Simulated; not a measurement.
Timings for Si3NH4: HF and r²SCAN

Si3NH4 (SMILES [N][Si][Si].[SiH4]) has 8 atoms, and is taken here as neutral and with spin multiplicity 2. A run at the r²SCAN-D4/def2-SVP level (88 basis functions) took 2.5 s, on 2 threads of an Intel Xeon 6975P-C (Granite Rapids). Every run below took under ten seconds.

Neighbour distances: Si–Si 2.24 Å, Si–N 1.57 Å, Si–H 1.46 to 1.48 Å. No bond of normal length joins Si2N and SiH4, which come within 2.75 Å. Single points, computed with an electronic-structure code. Settings: unrestricted. Each run used 2 threads of an Intel Xeon 6975P-C (Granite Rapids).

Method     Basis                    Energy (hartree)  Wall time  Notes
r²SCAN-D4  def2-SVP (88 functions)  −924.99219        2.5 s      no search from other starts
HF         STO-3G (36 functions)    −912.66659        1.2 s

No ratio is drawn from the two times, since the runs differ in settings. ⟨S²⟩ of the unrestricted determinant reaches 1.94, against 0.75 for a pure spin state.

The r²SCAN-D4/def2-SVP run was launched with:
    dft run input.yaml --threads 2 --pin off --max-ram 4350MiB --events-out events.jsonl --progress --plain --runs-dir runs

Each time is the wall time of a single run on a host shared with other jobs, which makes it rough. The times of the program are those of a development build of December 2026. Unless noted, its times include a search for a lower state from other starts. The results hold for the settings shown, and need not be converged.
